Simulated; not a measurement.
# AlSiH2OF: results and run times by method

AlSiH2OF has 6 atoms, and is taken here as neutral and with spin multiplicity 1. A run at the r²SCAN-D4/def2-SVP level (74 basis functions) needed 3.3 s, on 1 thread of an Intel Xeon at 2.5 GHz (Skylake/Cascade Lake).

Neighbour distances: Al–F 1.67 Å, Si–O 1.51 Å, Al–O 1.85 Å, Al–H 1.55 Å. Single points, computed with an electronic-structure code. Each run used 1 thread of an Intel Xeon at 2.5 GHz (Skylake/Cascade Lake).

| Method | Basis | Energy (hartree) | Wall time | Notes |
| --- | --- | --- | --- | --- |
| r²SCAN-D4 | def2-SVP (74 functions) | −707.83702 | 3.3 s | no search from other starts |
| HF | STO-3G (30 functions) | −697.70986 | 0.49 s |  |

No ratio is drawn from the two times, since the runs differ in settings.

The r²SCAN-D4/def2-SVP run was launched with `dft run input.yaml --threads 1 --pin off --max-ram 2610MiB --events-out events.jsonl --progress --plain --runs-dir runs`.

Times are wall-clock times, each measured once on a host shared with other jobs, which makes it rough. The times of the program are those of a development build of December 2026. Unless noted, its times include a search for a lower state from other starts. The results hold for the settings shown, and need not be converged.
